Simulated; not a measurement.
# Timings for CHGeP: PBE, CCSDT(Q) and more

CHGeP has 4 atoms, and is taken here with a charge of +1 and with spin multiplicity 2. A run at the CCSDT(Q)/cc-pVDZ level (64 basis functions) finished in 81 s, on 1 thread of an Arm Neoverse V2.

Neighbour distances include: Ge–P 2.39 Å, Ge–C 1.94 Å, C–P 1.67 Å, Ge–H 1.80 Å. Single points, computed with an electronic-structure code. Each run used 1 thread of an Arm Neoverse V2.

| Method | Basis | Energy (hartree) | Correlation energy (hartree) | Wall time | Notes |
| --- | --- | --- | --- | --- | --- |
| PBE | cc-pVDZ (64 functions) | −2456.07586 | – | 5.5 s | unrestricted |
| r²SCAN | cc-pVDZ (64 functions) | −2456.52799 | – | 11 s | unrestricted |
| HF | cc-pVDZ (64 functions) | −2454.11068 | – | 3.4 s | unrestricted |
| B3LYP | cc-pVDZ (64 functions) | −2456.65015 | – | 4.2 s | unrestricted |
| PBE0 | cc-pVDZ (64 functions) | −2456.14990 | – | 4.9 s | unrestricted |
| ωB97M-V | cc-pVDZ (64 functions) | −2456.44259 | – | 15 s | unrestricted |
| B2PLYP | cc-pVDZ (64 functions) | −2456.00160 | – | 9.0 s | 20 frozen orbitals; unrestricted |
| MP2 | 6-31G* (71 functions) | −2454.10113 | −0.28512 | 0.90 s | 20 frozen orbitals; restricted open-shell; no search from other starts |
| RPA@PBE | cc-pVDZ (64 functions) | −2454.57045 | −0.50330 | 8.0 s | 20 frozen orbitals; unrestricted |
| MRCISD+Q(9,9) | cc-pVDZ (64 functions) | −2454.44240 | – | 31 s | frozen core; restricted open-shell |
| CCSD(T) | cc-pVDZ (64 functions) | −2454.44320 | −0.33252 | 12 s | 20 frozen orbitals; unrestricted |
| CCSDT(Q) | cc-pVDZ (64 functions) | −2454.44720 | −0.33651 | 81 s | 20 frozen orbitals; unrestricted |

No ratio to PBE/cc-pVDZ is drawn for the higher levels, because of different settings or searches for a lower state. ⟨S²⟩ of the unrestricted determinant reaches 1.01, against 0.75 for a pure spin state. CCSDT(Q)/cc-pVDZ lies 4.00 millihartree below CCSD(T)/cc-pVDZ. The T1 diagnostic reaches 0.058, so coupled cluster is less dependable here than usual.

The CCSDT(Q)/cc-pVDZ run was launched with `dft run in.yaml --threads 1 --pin off --events-out ev --progress --plain --max-ram 2393MiB`.

Each time is the wall time of a single run on a host shared with other jobs, which makes it rough. The program was a development build of December 2026, and later builds may differ in speed. Unless noted, its times include a search for a lower state from other starts. Results belong to these settings; their convergence is not shown here.
